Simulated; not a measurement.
# C10H8CrO4 at 5 levels of theory: results, times and hardware

C10H8CrO4 has 23 atoms, and is taken here as neutral and with spin multiplicity 5, which need not be its ground state. A run at the MP2/def2-SVP level (267 basis functions) took 80 s, on 4 threads of an Arm Neoverse N1, building on an earlier run. Every run below took under five minutes.

Neighbour distances: Cr–C 1.92 to 2.49 Å, C–O 1.17 to 1.42 Å, C–C 1.39 to 1.42 Å, C–H 1.10 to 1.11 Å. Single points, computed with an electronic-structure code. Settings: unrestricted; no search from other starts; started from an earlier run. Each run used 4 threads of an Arm Neoverse N1.
- PBE-D4 (def2-TZVP, 527 functions): 59 s; energy −1730.54784 hartree
- r²SCAN-D4 (def2-TZVP, 527 functions): 2.0 min; energy −1731.15326 hartree
- HF (STO-3G, 96 functions): 24 s; energy −1706.31880 hartree
- PBE0-D4 (def2-TZVP, 527 functions): 2.7 min; energy −1730.52884 hartree
- MP2 (def2-SVP, 267 functions; 19 frozen orbitals): 80 s; energy −1727.65586 hartree, correlation energy −2.30511 hartree

No ratio to PBE-D4/def2-TZVP is drawn for r²SCAN-D4/def2-TZVP, PBE0-D4/def2-TZVP or MP2/def2-SVP, because of different settings or a start from an earlier run. ⟨S²⟩ of the unrestricted determinant reaches 7.90, against 6.00 for a pure spin state.

The MP2/def2-SVP run was launched with `dft run in.yaml --threads 4 --pin off --events-out ev --progress --plain --max-ram 9574MiB`.

Times are wall-clock times, each measured once on a shared host, where other jobs can slow it. The program was a development build of December 2026, and later builds may differ in speed. Results belong to these settings; their convergence is not shown here.
